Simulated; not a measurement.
# Timings for GeSiH3OF: BLYP, CCSD(T) and more

GeSiH3OF (SMILES F[SiH]1[O][GeH2]1) has 7 atoms, and is taken here as neutral and with spin multiplicity 1. A run at the CCSD(T)/def2-TZVPP level (194 basis functions) needed 1.8 min, on 2 threads of an Arm Neoverse V1. Every run below took under five minutes.

Neighbour distances include: Ge–Si 2.25 Å, Ge–O 1.91 Å, Si–F 1.59 Å, Si–O 1.62 Å. Single points, computed with an electronic-structure code. Each run used 2 threads of an Arm Neoverse V1.

| Method | Basis | Energy (hartree) | Correlation energy (hartree) | HOMO–LUMO gap (eV) | Dipole (D) | Wall time | Notes |
| --- | --- | --- | --- | --- | --- | --- | --- |
| BLYP-D4 | def2-TZVPP (194 functions) | −2543.58279 | – | 4.08 | – | 2.5 s |  |
| revPBE-D4 | def2-TZVPP (194 functions) | −2543.26731 | – | 4.16 | – | 2.5 s |  |
| B97M-V | def2-TZVPP (194 functions) | −2543.01739 | – | 4.55 | – | 13 s |  |
| r²SCAN-D4 | def2-TZVPP (194 functions) | −2543.42767 | – | 4.57 | 1.89 | 6.5 s | also forces |
| CAM-B3LYP-D4 | def2-TZVPP (194 functions) | −2543.62136 | – | 8.32 | – | 4.2 s |  |
| HSE06-D4 | def2-TZVPP (194 functions) | −2542.96463 | – | 5.29 | – | 4.2 s |  |
| PBE0-D4 | def2-TZVPP (194 functions) | −2542.97813 | – | 6.05 | – | 3.6 s |  |
| B2PLYP | def2-TZVPP (194 functions) | −2542.94886 | – | – | – | 7.0 s | 16 frozen orbitals |
| MP2 | def2-QZVPP (363 functions) | −2541.74704 | −1.17277 | – | – | 22 s | 16 frozen orbitals |
| RPA@PBE | def2-TZVPP (194 functions) | −2541.77487 | −1.33610 | – | – | 6.0 s | 16 frozen orbitals |
| CCSD(T) | def2-TZVPP (194 functions) | −2541.41587 | −0.90178 | – | – | 1.8 min | 16 frozen orbitals |

On like hardware and at like settings, B2PLYP/def2-TZVPP took about 2.8 times as long as BLYP-D4/def2-TZVPP, RPA@PBE/def2-TZVPP about 2.4 times and CCSD(T)/def2-TZVPP about 44 times. No ratio to BLYP-D4/def2-TZVPP is drawn for r²SCAN-D4/def2-TZVPP or MP2/def2-QZVPP, since the runs differ in settings.

The CCSD(T)/def2-TZVPP run was launched with `dft run in.yaml --threads 2 --pin off --events-out ev --progress --plain --max-ram 4352MiB`.

Each time is the wall time of a single run on a shared host, where other jobs can slow it. The times of the program are those of a development build of December 2026. Unless noted, its times include a search for a lower state from other starts. The results hold for the settings shown, and need not be converged.
